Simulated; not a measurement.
# Timings for C3H3Zn: HF and r²SCAN

C3H3Zn (SMILES [Zn][CH]1C=C1) has 7 atoms, and is taken here as neutral and with spin multiplicity 2. A run at the r²SCAN-D4/def2-SVP level (88 basis functions) finished in 6.3 s, on 2 threads of an Intel Xeon at 2.5 GHz (Skylake/Cascade Lake). Every run below took under a minute.

Neighbour distances: Zn–C 2.21 Å, C–C 1.30 to 1.50 Å, C–H 1.06 to 1.10 Å. Single points, run with an electronic-structure code. Settings: unrestricted. Each run used 2 threads of an Intel Xeon at 2.5 GHz (Skylake/Cascade Lake).

| Method | Basis | Energy (hartree) | Wall time | Notes |
| --- | --- | --- | --- | --- |
| r²SCAN-D4 | def2-SVP (88 functions) | −1894.92840 | 6.3 s | no search from other starts |
| HF | STO-3G (36 functions) | −1871.25560 | 27 s |  |

No ratio is drawn from the two times, since the runs differ in settings. ⟨S²⟩ of the unrestricted determinant reaches 2.06, against 0.75 for a pure spin state.

The r²SCAN-D4/def2-SVP run was launched with `dft run input.yaml --threads 2 --pin off --max-ram 4350MiB --events-out events.jsonl --progress --plain --runs-dir runs`.

Each time is the wall time of a single run on a shared host, where other jobs can slow it. The program was a development build of December 2026, and later builds may differ in speed. Unless noted, its times include a search for a lower state from other starts. The results hold for the settings shown, and need not be converged.
